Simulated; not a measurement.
# The cost of calculations on CH7MoN3O

CH7MoN3O has 13 atoms, and is taken here as neutral and with spin multiplicity 1. A run at the r²SCAN-D4/def2-SVP level (136 basis functions) took 7.5 s, on 2 threads of an Arm Neoverse N1. Every run below took under ten seconds.

Neighbour distances include: Mo–O 1.79 Å, Mo–N 1.84 to 2.12 Å, N–O 1.38 Å, N–N 1.39 to 1.43 Å. Single points, computed with an electronic-structure code. Each one ran with 2 threads of an Arm Neoverse N1.

| Method | Basis | Energy (hartree) | HOMO–LUMO gap (eV) | Wall time | Notes |
| --- | --- | --- | --- | --- | --- |
| r²SCAN-D4 | def2-SVP (136 functions) | −349.38215 | 0.98 | 7.5 s | no search from other starts; core potential |
| HF | STO-3G (59 functions) | −4212.29163 | – | 1.7 s |  |

No ratio is drawn from the two times, since the runs differ in settings.

The r²SCAN-D4/def2-SVP run was launched with `dft run input.yaml --threads 2 --pin off --max-ram 6090MiB --events-out events.jsonl --progress --plain --runs-dir runs`.

Each time is the wall time of a single run on a host shared with other jobs, which makes it rough. The program was a development build of December 2026, and later builds may differ in speed. Unless noted, its times include a search for a lower state from other starts. Results belong to these settings; their convergence is not shown here.
